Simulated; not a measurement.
# How long does CCSD(T) take for AlBH4O?

AlBH4O has 7 atoms, and is taken here with a charge of +1 and with spin multiplicity 2. A run at the CCSD(T)/def2-TZVPP level (160 basis functions) needed 17 s, on 2 threads of an AMD EPYC 9R45 (Zen 5). Every run below took under a minute.

Neighbour distances include: Al–B 2.15 Å, B–O 1.36 Å, Al–H 1.60 Å, O–H 0.96 Å. Single points, run with an electronic-structure code. Settings: unrestricted. Each run used 2 threads of an AMD EPYC 9R45 (Zen 5).

| Method | Basis | Energy (hartree) | Correlation energy (hartree) | Wall time | Notes |
| --- | --- | --- | --- | --- | --- |
| PBE-D4 | def2-TZVPP (160 functions) | −344.35822 | – | 1.1 s |  |
| r²SCAN-D4 | def2-TZVPP (160 functions) | −344.53461 | – | 2.4 s |  |
| B3LYP-D4 | def2-TZVPP (160 functions) | −344.65461 | – | 1.4 s |  |
| PBE0-D4 | def2-TZVPP (160 functions) | −344.38195 | – | 1.4 s |  |
| ωB97M-V | def2-TZVPP (160 functions) | −344.54730 | – | 3.9 s |  |
| B2PLYP | def2-TZVPP (160 functions) | −344.41986 | – | 3.6 s | 7 frozen orbitals |
| MP2 | def2-QZVPP (304 functions) | −343.96699 | −0.42326 | 8.0 s | 7 frozen orbitals |
| CCSD(T) | def2-TZVPP (160 functions) | −343.97191 | −0.44067 | 17 s | 7 frozen orbitals |

No ratio to PBE-D4/def2-TZVPP is drawn for the higher levels, because of different settings or searches for a lower state.

The CCSD(T)/def2-TZVPP run was launched with `dft run in.yaml --threads 2 --pin off --events-out ev --progress --plain --max-ram 4352MiB`.

Each time is the wall time of a single run on a host shared with other jobs, which makes it rough. The times of the program are those of a development build of December 2026. Unless noted, its times include a search for a lower state from other starts. The results hold for the settings shown, and need not be converged.
